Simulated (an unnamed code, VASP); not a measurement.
# Li2BeSnTe4 at 2 levels of theory: results, times and hardware

The system is a crystal of composition Li2BeSnTe4. A relaxation of cell and atoms at the r²SCAN+rVV10 level (8 atoms, 6×6×6 k mesh) needed 5.6 min in the unnamed code, on 4 threads of an Intel Xeon at 2.5 GHz (Skylake/Cascade Lake).

Starting cell: 8 atoms, space group I-4, edges of 7.332 Å, angles of 129.2°, 129.2° and 74.8°, 28.86 Å³ per atom. Relaxation of cell and atoms, run with the unnamed code. Further output: fields on a grid. Settings: plane waves to 500 eV with PAW; a 6×6×6 k mesh; no spin polarisation. r²SCAN+rVV10 took 5.6 min on 4 threads of an Intel Xeon at 2.5 GHz (Skylake/Cascade Lake). Result: relaxed volume 29.19 Å³/atom, gap 1.28 eV.

The cell is the same as at the start above. Single point with forces and stress, computed with VASP 6.6.1. Settings: plane waves to 750 eV with PAW (Be, Li_sv, Sn_d, Te); a 6×6×6 k mesh; no spin polarisation; PBEsol, with 1 MPI rank on an Intel Xeon. Result: gap 0.97 eV, pressure 0.1 GPa, largest force 0.009 eV/Å.

The r²SCAN+rVV10 run was launched with `dft run input.yaml --threads 4 --pin off --max-ram 4608MiB --backend cpu --events-out ev --progress --plain --runs-dir out`.

Each time is the wall time of a single run on a shared host, where other jobs can slow it. The times of the unnamed code are those of a development build of December 2026. Gaps are read on the k mesh, which can miss the band edges. The results hold for the settings shown, and need not be converged.
